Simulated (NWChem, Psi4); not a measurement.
# B2NH6: results and run times by method

B2NH6 (SMILES BN[BH3-]) has 9 atoms, and is taken here with a charge of −1 and with spin multiplicity 1. A run at the MP2/def2-SVP level (72 basis functions) finished in 11 s in NWChem, on 1 thread of an AMD EPYC 9R14 (Zen 4).

Neighbour distances: B–N 1.36 to 1.55 Å, N–H 1.01 Å, B–H 1.19 to 1.23 Å. Single points with forces, run with NWChem 7.3.0. Each one ran with 1 thread of an AMD EPYC 9R14 (Zen 4).
- PBE (def2-SVP, 72 functions): 24 s; energy −107.87247 hartree, HOMO–LUMO gap 4.84 eV
- HF (3-21G, 39 functions): 1.4 s; energy −106.74287 hartree
- B3LYP (6-31G*, 57 functions; Cartesian functions): 19 s; energy −108.13044 hartree, HOMO–LUMO gap 6.84 eV
- MP2 (def2-SVP, 72 functions; 3 frozen orbitals): 11 s; energy −107.65069 hartree, correlation energy −0.38492 hartree

No ratio to PBE/def2-SVP is drawn for B3LYP/6-31G* or MP2/def2-SVP, since the runs differ in settings.

The geometry is the same as above. Single point, computed with Psi4 1.11. Settings: def2-SVPD (108 functions); density fitting for correlation; B2PLYP (3 frozen orbitals). Result: energy −107.92914 hartree.

The MP2/def2-SVP run was launched with `python run.py`.

Times are wall-clock times, each measured once on a shared host, where other jobs can slow it. The results hold for the settings shown, and need not be converged.
